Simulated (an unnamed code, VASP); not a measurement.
# Timings for PdCdF6: PBEsol and r²SCAN

The system is a crystal of composition PdCdF6. A relaxation of cell and atoms at the r²SCAN+rVV10 level (8 atoms, 6×6×4 k mesh) needed 55 min in VASP, with 1 MPI rank on an AMD EPYC (Zen 5).

Starting cell: 8 atoms, space group P4/mmm, edges of 3.482, 3.482 and 6.913 Å, angles of 90°, 10.47 Å³ per atom. Relaxation of cell and atoms, run with VASP 6.6.1. Settings: plane waves to 660 eV with PAW (Cd, F, Pd); a 6×6×4 k mesh; no spin polarisation. r²SCAN+rVV10 took 55 min with 1 MPI rank on an AMD EPYC (Zen 5). Result: relaxed volume 10.29 Å³/atom, no gap.

The time of r²SCAN+rVV10 includes a first relaxation with PBE, which took 10 min.

Starting cell: 8 atoms, space group P4/mmm, edges of 3.787, 3.787 and 7.467 Å, angles of 90°, 13.38 Å³ per atom. Relaxation of cell and atoms, computed with the unnamed code. Further output: fields on a grid. Settings: plane waves to 420 eV with PAW; a 6×6×4 k mesh; no spin polarisation; PBEsol. Result: relaxed volume 10.47 Å³/atom, no gap.

Each step of the r²SCAN+rVV10 run was launched with `mpirun -np 1 vasp_std > vasp.out`.

Times are wall-clock times, each measured once on a shared host, where other jobs can slow it. The unnamed code was a development build of December 2026. The results hold for the settings shown, and need not be converged.
